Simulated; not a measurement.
# How long does r²SCAN take for HfFe2?

The system is a crystal of composition HfFe2. A relaxation of cell and atoms at the r²SCAN level (6 atoms, 10×10×10 k mesh) needed 10 min, on 1 thread of an Arm Neoverse V1.

Starting cell: 6 atoms, space group Fd-3m, edges of 4.963 Å, angles of 60°, 14.41 Å³ per atom. Relaxations of cell and atoms, computed with an electronic-structure code. Further output: populations. Settings: a 10×10×10 k mesh; spin-polarised.
- PBE (plane waves to 420 eV with PAW): 3.2 min on 1 thread of an Arm Neoverse V2; relaxed volume 14.24 Å³/atom, no gap, net moment 6.44 μB
- r²SCAN (plane waves to 500 eV with PAW): 10 min on 1 thread of an Arm Neoverse V1; relaxed volume 14.49 Å³/atom, no gap, net moment 7.42 μB

No ratio is drawn from the two times, since the runs differ in hardware and settings.

The r²SCAN run was launched with `dft run input.yaml --threads 1 --pin off --max-ram 2560MiB --backend cpu --events-out ev --progress --plain --runs-dir out`.

Times are wall-clock times, each measured once on a host shared with other jobs, which makes it rough. The times of the program are those of a development build of December 2026. With spin, its times can include a search for a lower state. Some runs may not have reached the lowest state. Results belong to these settings; their convergence is not shown here.
